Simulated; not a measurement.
# C2H6ClSc: results and run times by method

C2H6ClSc has 10 atoms, and is taken here with a charge of −1 and with spin multiplicity 2. A run at the PBE0/def2-TZVPD level (222 basis functions) finished in 7.8 s, on 2 threads of an Arm Neoverse V2.

Neighbour distances: Sc–Cl 2.30 Å, Sc–C 2.16 Å, C–H 1.11 Å. Single point, computed with an electronic-structure code. Settings: def2-TZVPD (222 functions); unrestricted; no search from other starts. PBE0 took 7.8 s on 2 threads of an Arm Neoverse V2. Result: energy −1300.42355 hartree.

Another geometry was used too. Neighbour distances: Sc–Cl 2.13 Å, Sc–C 1.99 Å, C–H 1.01 Å. The geometry need not be a minimum. Single point with forces, run with an electronic-structure code. Settings: def2-SVP (107 functions); unrestricted. r²SCAN50 took 6.5 s on 4 threads of an Arm Neoverse V2. Result: energy −1300.27803 hartree.

The PBE0/def2-TZVPD run was launched with `dft run input.yaml --threads 2 --pin off --max-ram 5220MiB --events-out events.jsonl --progress --plain --runs-dir runs`.

Times are wall-clock times, each measured once on a host shared with other jobs, which makes it rough. The program was a development build of December 2026, and later builds may differ in speed. Unless noted, its times include a search for a lower state from other starts. Results belong to these settings; their convergence is not shown here.
